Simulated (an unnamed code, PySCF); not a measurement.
# TiHF3 at 11 levels of theory: results, times and hardware

TiHF3 has 5 atoms, and is taken here as neutral and with spin multiplicity 1. A run at the CCSD(T)/def2-TZVPP level (171 basis functions) needed 24 s in the unnamed code, on 4 threads of an Intel Xeon at 2.6 GHz, building on an earlier run.

Neighbour distances: Ti–F 1.76 Å, Ti–H 1.69 Å. Single points, run with the unnamed code. Settings: no search from other starts; started from an earlier run. Each one ran with 4 threads of an Intel Xeon at 2.6 GHz.

| Method | Basis | Energy (hartree) | Correlation energy (hartree) | HOMO–LUMO gap (eV) | Dipole (D) | Wall time | Notes |
| --- | --- | --- | --- | --- | --- | --- | --- |
| PBE-D4 | def2-TZVP (144 functions) | −1149.45350 | – | 3.88 | – | 0.75 s |  |
| B97M-V | def2-TZVP (144 functions) | −1149.62139 | – | 4.48 | – | 2.4 s |  |
| r²SCAN-D4 | def2-TZVP (144 functions) | −1149.79810 | – | 4.38 | 0.11 | 1.7 s | also forces |
| HF | def2-TZVP (144 functions) | −1147.62362 | – | 14.89 | – | 0.55 s |  |
| HSE06-D4 | def2-TZVP (144 functions) | −1149.42416 | – | 5.78 | – | 1.1 s |  |
| PBE0-D4 | def2-TZVP (144 functions) | −1149.44449 | – | 6.58 | – | 1.0 s |  |
| ωB97M-V | def2-TZVP (144 functions) | −1149.79638 | – | 11.41 | – | 2.9 s |  |
| MP2 | def2-TZVP (144 functions) | −1148.76305 | −1.13941 | – | – | 1.0 s | 8 frozen orbitals |
| RPA@PBE | def2-TZVP (144 functions) | −1149.23675 | −1.72914 | – | – | 1.6 s | 8 frozen orbitals |
| CCSD(T) | def2-TZVPP (171 functions) | −1148.86350 | −1.23348 | – | – | 24 s | 8 frozen orbitals |

No ratio to PBE-D4/def2-TZVP is drawn for the higher levels, because of different settings or a start from an earlier run.

Another geometry was used too. Neighbour distances: Ti–F 1.74 Å, Ti–H 1.67 Å. Single points, run with PySCF 2.14.0. Settings: def2-TZVPP (171 functions); density fitting. Each run used 2 threads of an Intel Xeon Platinum 8488C (Sapphire Rapids).

| Method | Energy (hartree) | Correlation energy (hartree) | HOMO–LUMO gap (eV) | Dipole (D) | Notes |
| --- | --- | --- | --- | --- | --- |
| PBE-D4 | −1149.45658 | – | 4.02 | 0.07 |  |
| r²SCAN-D4 | −1149.80250 | – | 4.52 | 0.01 |  |
| PBE0-D4 | −1149.44947 | – | 6.74 | 0.20 |  |
| B2PLYP | −1149.62180 | – | – | – | 8 frozen orbitals |
| MP2 | −1148.81284 | −1.18205 | – | – | 8 frozen orbitals |
| CCSD(T) | −1148.86434 | −1.23354 | – | – | 8 frozen orbitals |

MP2 gives 96 % of the correlation energy of CCSD(T).

The CCSD(T)/def2-TZVPP (unnamed code) run was launched with `dft run in.yaml --threads 4 --pin off --events-out ev --progress --plain --max-ram 3916MiB`.

Times are wall-clock times, each measured once on a shared host, where other jobs can slow it. The times of the unnamed code are those of a development build of December 2026. Results belong to these settings; their convergence is not shown here.
